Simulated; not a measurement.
# GaBSiH4O2 at 2 levels of theory: results, times and hardware

GaBSiH4O2 has 9 atoms, and is taken here as neutral and with spin multiplicity 1. A run at the r²SCAN-D4/def2-SVP level (112 basis functions) needed 1.1 s, on 2 threads of an Intel Xeon 6975P-C (Granite Rapids).

Neighbour distances include: Ga–O 1.86 Å, Si–O 1.60 Å, B–O 1.19 Å, Si–H 1.47 to 1.48 Å. No bond of normal length joins BHO and GaSiH3O, which come within 2.50 Å. Single points, run with an electronic-structure code. Each run used 2 threads of an Intel Xeon 6975P-C (Granite Rapids).

| Method | Basis | Energy (hartree) | HOMO–LUMO gap (eV) | Wall time | Notes |
| --- | --- | --- | --- | --- | --- |
| r²SCAN-D4 | def2-SVP (112 functions) | −2391.55120 | 4.70 | 1.1 s | no search from other starts |
| HF | STO-3G (46 functions) | −2360.89081 | – | 0.89 s |  |

No ratio is drawn from the two times, since the runs differ in settings.

The r²SCAN-D4/def2-SVP run was launched with `dft run input.yaml --threads 2 --pin off --max-ram 4350MiB --events-out events.jsonl --progress --plain --runs-dir runs`.

Times are wall-clock times, each measured once on a host shared with other jobs, which makes it rough. The program was a development build of December 2026, and later builds may differ in speed. Unless noted, its times include a search for a lower state from other starts. The results hold for the settings shown, and need not be converged.
